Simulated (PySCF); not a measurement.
# Timings for C3H4B2Cl2: BLYP, BHandHLYP and more

C3H4B2Cl2 (SMILES BC1C=C1B(Cl)Cl) has 11 atoms, and is taken here as neutral and with spin multiplicity 1. An NMR calculation at the BHandHLYP/pcSseg-1 level (153 basis functions) took 13 s in PySCF, on 1 thread of an Arm Neoverse V1.

Neighbour distances include: B–Cl 1.75 Å, C–C 1.29 to 1.57 Å, B–C 1.52 to 1.54 Å, C–H 1.09 to 1.10 Å. NMR calculations, run with PySCF 2.14.0 (with in-house routines). Settings: pcSseg-1 (153 functions); density fitting. Hardware for each run: 1 thread of an Arm Neoverse V1.

| Method | Mean C shielding (ppm) | Mean H shielding (ppm) | HOMO–LUMO gap (eV) | Wall time |
| --- | --- | --- | --- | --- |
| BLYP | 69.5 | 25.16 | 3.20 | 23 s |
| BP86 | 73.9 | 24.92 | 3.18 | 20 s |
| BHandHLYP | 80.4 | 25.36 | 7.21 | 13 s |
| LC-ωPBE | 83.8 | 25.00 | 9.98 | 28 s |
| WP04 | 71.1 | 25.99 | 4.36 | 13 s |

On like hardware and at like settings, WP04 took about 0.55 times as long as BLYP. A ratio under one can come from fewer iterations or a quieter host.

Times are wall-clock times, each measured once on a host shared with other jobs, which makes it rough. Results belong to these settings; their convergence is not shown here.
